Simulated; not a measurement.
# What HF and r²SCAN cost for NaCaSnHS

NaCaSnHS has 5 atoms, and is taken here as neutral and with spin multiplicity 1. A run at the r²SCAN-D4/def2-SVP level (88 basis functions) took 1.8 s, on 2 threads of an Intel Xeon at 2.7 GHz.

Neighbour distances include: Ca–Sn 2.81 Å, Sn–S 2.34 Å, Na–Sn 3.34 Å, Na–S 2.63 Å. Single points, computed with an electronic-structure code. Each one ran with 2 threads of an Intel Xeon at 2.7 GHz.
- r²SCAN-D4 (def2-SVP, 88 functions; no search from other starts; core potential): 1.8 s; energy −1452.72011 hartree
- HF (STO-3G, 59 functions): 1.5 s; energy −7186.78286 hartree

No ratio is drawn from the two times, since the runs differ in settings.

The r²SCAN-D4/def2-SVP run was launched with `dft run input.yaml --threads 2 --pin off --max-ram 4350MiB --events-out events.jsonl --progress --plain --runs-dir runs`.

Times are wall-clock times, each measured once on a host shared with other jobs, which makes it rough. The times of the program are those of a development build of December 2026. Unless noted, its times include a search for a lower state from other starts. The results hold for the settings shown, and need not be converged.
